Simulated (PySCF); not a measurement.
# Timings for C5H16Ge2Si: mPW1PW91 and PBE0

C5H16Ge2Si (SMILES [SiH3][GeH]([GeH3])[CH]1CCCC1) has 24 atoms, and is taken here as neutral and with spin multiplicity 1. An NMR calculation at the PBE0/pcSseg-1 level (271 basis functions) finished in 2.3 min in PySCF, on 1 thread of an Arm Neoverse V1. Every run below took under five minutes.

Neighbour distances include: Ge–Ge 2.43 Å, Ge–Si 2.38 Å, Ge–C 1.97 Å, C–C 1.53 to 1.55 Å. NMR calculations, run with PySCF 2.14.0 (with in-house routines). Settings: pcSseg-1 (271 functions); density fitting. Hardware for each run: 1 thread of an Arm Neoverse V1.
- PBE0 (also field gradients and fields on a grid): 2.3 min; mean C shielding 154.2 ppm, mean H shielding 28.87 ppm, HOMO–LUMO gap 7.73 eV
- mPW1PW91: 79 s; mean C shielding 153.3 ppm, mean H shielding 28.93 ppm, HOMO–LUMO gap 7.75 eV

No cost ratio is given, since the runs differ in settings.

Times are wall-clock times, each measured once on a shared host, where other jobs can slow it. The results hold for the settings shown, and need not be converged.
